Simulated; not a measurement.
# Timings for CH2GeNO: LDA, CCSD(T) and more

CH2GeNO (SMILES O=C=[N][GeH2]) has 6 atoms, and is taken here as neutral and with spin multiplicity 2. A run at the CCSD(T)/def2-TZVPP level (169 basis functions) took 2.4 min, on 4 threads of an Arm Neoverse V1. Every run below took under five minutes.

Neighbour distances: Ge–N 1.83 Å, C–O 1.17 Å, C–N 1.20 Å, Ge–H 1.54 to 1.55 Å. Single points, computed with an electronic-structure code. Settings: unrestricted. Hardware for each run: 4 threads of an Arm Neoverse V1.

| Method | Basis | Energy (hartree) | Correlation energy (hartree) | Dipole (D) | Wall time | Notes |
| --- | --- | --- | --- | --- | --- | --- |
| LDA | def2-TZVPP (169 functions) | −2241.85111 | – | – | 1.0 s |  |
| BLYP-D4 | def2-TZVPP (169 functions) | −2246.37894 | – | – | 1.8 s |  |
| B97M-V | def2-TZVPP (169 functions) | −2245.92105 | – | – | 6.5 s |  |
| r²SCAN-D4 | def2-TZVPP (169 functions) | −2246.24679 | – | 2.45 | 4.2 s | also forces |
| HSE06-D4 | def2-TZVPP (169 functions) | −2245.88373 | – | – | 3.0 s |  |
| PBE0-D4 | def2-TZVPP (169 functions) | −2245.89104 | – | – | 2.6 s |  |
| r²SCAN0-D4 | def2-TZVPP (169 functions) | −2246.19713 | – | – | 5.0 s |  |
| PBE-QIDH | def2-TZVPP (169 functions) | −2245.52922 | – | – | 3.8 s | 12 frozen orbitals |
| MP2 | def2-QZVPP (320 functions) | −2244.93161 | −1.10126 | – | 23 s | 12 frozen orbitals |
| RPA@PBE | def2-TZVPP (169 functions) | −2244.94863 | −1.23750 | – | 4.7 s | 12 frozen orbitals |
| CCSD(T) | def2-TZVPP (169 functions) | −2244.61900 | −0.83820 | – | 2.4 min | 12 frozen orbitals |

No ratio to LDA/def2-TZVPP is drawn for the higher levels, because of different settings or searches for a lower state.

The CCSD(T)/def2-TZVPP run was launched with `dft run in.yaml --threads 4 --pin off --events-out ev --progress --plain --max-ram 10444MiB`.

Times are wall-clock times, each measured once on a shared host, where other jobs can slow it. The times of the program are those of a development build of December 2026. Unless noted, its times include a search for a lower state from other starts. The results hold for the settings shown, and need not be converged.
